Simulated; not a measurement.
# The cost of calculations on C2H8GaNSi

C2H8GaNSi (SMILES [GaH2][CH2]N1C[SiH2]1) has 13 atoms, and is taken here as neutral and with spin multiplicity 1. A run at the CCSD(T)/def2-SVP level (132 basis functions) took 18 s, on 4 threads of an Arm Neoverse V1.

Neighbour distances include: Ga–C 2.00 Å, Si–N 1.70 Å, Si–C 1.84 Å, C–N 1.44 to 1.47 Å. Single points, computed with an electronic-structure code. Each run used 4 threads of an Arm Neoverse V1.

| Method | Basis | Energy (hartree) | Correlation energy (hartree) | HOMO–LUMO gap (eV) | Dipole (D) | Wall time | Notes |
| --- | --- | --- | --- | --- | --- | --- | --- |
| LDA | def2-TZVPP (295 functions) | −2344.71018 | – | 2.28 | – | 2.1 s |  |
| BLYP-D4 | def2-TZVPP (295 functions) | −2350.13367 | – | 2.37 | – | 3.4 s |  |
| B97M-V | def2-TZVPP (295 functions) | −2349.66389 | – | 2.78 | – | 17 s |  |
| r²SCAN-D4 | def2-TZVPP (295 functions) | −2349.99407 | – | 2.89 | 0.39 | 8.0 s | also forces |
| HSE06-D4 | def2-TZVPP (295 functions) | −2349.56488 | – | 3.62 | – | 6.0 s |  |
| LC-ωPBE | def2-TZVPP (295 functions) | −2349.68475 | – | 9.04 | – | 4.4 s |  |
| PBE0-D4 | def2-TZVPP (295 functions) | −2349.58068 | – | 4.39 | – | 5.5 s |  |
| B2PLYP | def2-TZVPP (295 functions) | −2349.50043 | – | – | – | 13 s | 17 frozen orbitals |
| MP2 | def2-TZVPP (295 functions) | −2347.90905 | −0.90687 | – | – | 9.5 s | 17 frozen orbitals |
| RPA@PBE | def2-TZVPP (295 functions) | −2348.43038 | −1.50666 | – | – | 13 s | 17 frozen orbitals |
| CCSD(T) | def2-SVP (132 functions) | −2347.33289 | −0.83528 | – | – | 18 s | 17 frozen orbitals |

On like hardware and at like settings, B2PLYP/def2-TZVPP took about 6.2 times as long as LDA/def2-TZVPP, MP2/def2-TZVPP about 4.5 times and RPA@PBE/def2-TZVPP about 6.0 times. No ratio to LDA/def2-TZVPP is drawn for r²SCAN-D4/def2-TZVPP or CCSD(T)/def2-SVP, since the runs differ in settings.

The CCSD(T)/def2-SVP run was launched with `dft run in.yaml --threads 4 --pin off --events-out ev --progress --plain --max-ram 10444MiB`.

Each time is the wall time of a single run on a shared host, where other jobs can slow it. The program was a development build of December 2026, and later builds may differ in speed. Unless noted, its times include a search for a lower state from other starts. The results hold for the settings shown, and need not be converged.
